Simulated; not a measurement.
CoSi64 at 2 levels of theory: results, times and hardware

The system is a supercell of composition CoSi64 with a charge of +2 per cell. A run at the HSE06 level (65 atoms, 1×1×1 shifted k mesh) needed 13 min, on 7 threads of an Arm Neoverse V2.

Cell: 65 atoms, edges of 10.866 Å, angles of 90°, 19.74 Å³ per atom. Single points with forces, populations and analysis of states, computed with an electronic-structure code. Settings: a 1×1×1 shifted k mesh; spin-polarised; symmetry off. Each one ran with 7 threads of an Arm Neoverse V2.

Method  Basis        Gap (eV)  Largest force (eV/Å)  Net moment (μB)  Wall time
r²SCAN  PAW, 500 eV  0.08      0.203                 3.00             89 s
HSE06   PAW, 420 eV  –         0.326                 –                13 min

No cost ratio is given, since the runs differ in settings. At one k point in this cell, the results of HSE06 may be off.

Times are wall-clock times, each measured once on a host shared with other jobs, which makes it rough. The times of the program are those of a development build of December 2026. With spin, its times can include a search for a lower state. Gaps lie between the cell's highest filled and lowest empty level on the k mesh. Results belong to these settings; their convergence is not shown here.
